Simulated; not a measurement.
# How long does CCSD(T) take for CoH?

CoH has 2 atoms, and is taken here as neutral and with spin multiplicity 1. A run at the CCSD(T)/def2-QZVPP level (130 basis functions) needed 35 s, on one NVIDIA H100 GPU and 2 threads of an AMD EPYC 7R13 (Zen 3).

Neighbour distances: Co–H 1.52 Å. Single points, computed with an electronic-structure code.

| Method | Basis | Energy (hartree) | Correlation energy (hartree) | Wall time | Hardware | Notes |
| --- | --- | --- | --- | --- | --- | --- |
| BLYP | def2-QZVPP (130 functions) | −1383.41686 | – | 14 s | 1 × NVIDIA H100 + 2 threads, AMD EPYC 7R13 (Zen 3) | unrestricted |
| PBE | def2-QZVPP (130 functions) | −1383.09265 | – | 25 s | 1 × NVIDIA H100 + 2 threads, AMD EPYC 7R13 (Zen 3) | unrestricted |
| B97M-V | def2-QZVPP (130 functions) | −1383.01440 | – | 56 s | 1 × NVIDIA H100 + 2 threads, AMD EPYC 7R13 (Zen 3) | unrestricted |
| r²SCAN | def2-QZVPP (130 functions) | −1383.29970 | – | 31 s | 1 × NVIDIA H100 + 2 threads, AMD EPYC 7R13 (Zen 3) | unrestricted |
| HF | def2-QZVPP (130 functions) | −1381.89716 | – | 60 s | 1 thread, AMD EPYC 7R13 (Zen 3) | unrestricted |
| B3LYP | def2-QZVPP (130 functions) | −1383.37203 | – | 25 s | 1 × NVIDIA H100 + 2 threads, AMD EPYC 7R13 (Zen 3) | unrestricted |
| PBE0 | def2-QZVPP (130 functions) | −1383.08603 | – | 6.5 s | 1 × NVIDIA H100 + 2 threads, AMD EPYC 7R13 (Zen 3) | unrestricted |
| ωB97M-V | def2-QZVPP (130 functions) | −1383.23671 | – | 29 s | 1 × NVIDIA H100 + 2 threads, AMD EPYC 7R13 (Zen 3) | unrestricted |
| B2PLYP | def2-QZVPP (130 functions) | −1383.04330 | – | 34 s | 1 × NVIDIA H100 + 2 threads, AMD EPYC 7R13 (Zen 3) | 9 frozen orbitals; unrestricted |
| RPA@PBE | def2-SVP (36 functions) | −1381.99459 | −0.37658 | 34 s | 1 thread, AMD EPYC | 9 frozen orbitals; unrestricted |
| CCSD(T) | def2-QZVPP (130 functions) | −1382.20430 | −0.39944 | 35 s | 1 × NVIDIA H100 + 2 threads, AMD EPYC 7R13 (Zen 3) | 9 frozen orbitals |
| CCSDT | def2-SVP (36 functions) | −1381.98504 | −0.41048 | 2.1 min | 1 thread, AMD EPYC | no frozen orbitals |
| CCSDT(Q) | def2-SVP (36 functions) | −1381.85118 | −0.27662 | 45 s | 1 thread, AMD EPYC | 9 frozen orbitals |
| CCSDTQ | def2-SVP (36 functions) | −1381.85143 | −0.27687 | 22 min | 1 thread, AMD EPYC | 9 frozen orbitals |

No ratio to PBE/def2-QZVPP is drawn for the higher levels, because of different hardware or settings or searches for a lower state. ⟨S²⟩ of the unrestricted determinant reaches 1.97, against 0.00 for a pure spin state. The T1 diagnostic reaches 0.051, so coupled cluster is less dependable here than usual.

The CCSD(T)/def2-QZVPP run was launched with `dft run in.yaml --threads 2 --pin off --events-out ev --progress --plain --max-ram 24576MiB --backend cuda --devices 0, --max-vram 18GiB`.

Times are wall-clock times, each measured once on a host shared with other jobs, which makes it rough. Other jobs may have used the GPU too. The program was a development build of December 2026, and later builds may differ in speed. Unless noted, its times include a search for a lower state from other starts. The results hold for the settings shown, and need not be converged.
